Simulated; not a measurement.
# How long does HSE06 take for MnIn31P32?

The system is a supercell of composition MnIn31P32 with a charge of +3 per cell. A run at the HSE06 level (64 atoms, 1×1×1 shifted k mesh) finished in 3.9 min, on one NVIDIA GB200 GPU and 8 threads of an Arm Neoverse V2. Every run below took under five minutes.

Cell: 64 atoms, edges of 11.756 Å, angles of 90°, 25.39 Å³ per atom. Single point with forces, populations and analysis of states, computed with an electronic-structure code. Settings: plane waves to 420 eV with PAW; a 1×1×1 shifted k mesh; spin-polarised; symmetry off; total moment held. HSE06 took 3.9 min on one NVIDIA GB200 GPU and 8 threads of an Arm Neoverse V2. Result: largest force 0.283 eV/Å.

At one k point in this cell, the results of HSE06 may be off.

Starting cell: 64 atoms, edges of 11.756 Å, angles of 90°, 25.39 Å³ per atom. Its atoms' positions may differ from those above. Relaxation of the atoms, computed with an electronic-structure code. Further output: populations. Settings: plane waves to 420 eV with PAW; a 1×1×1 shifted k mesh; spin-polarised; symmetry off. PBEsol took 16 s on one NVIDIA GB200 GPU and 8 threads of an Arm Neoverse V2. Result: no gap, net moment 2.92 μB.

The HSE06 run was launched with `dft run in.yaml --threads 8 --pin off --max-ram 118750MiB --runs-dir r --events-out ev --progress --plain --backend cuda --devices 0, --max-vram 170GiB`.

Times are wall-clock times, each measured once on a shared host, where other jobs can slow it. Other jobs may have used the GPU too. The times of the program are those of a development build of December 2026. With spin, its times can include a search for a lower state. The 1×1×1 mesh is coarse, and a denser one would cost more. Results belong to these settings; their convergence is not shown here.
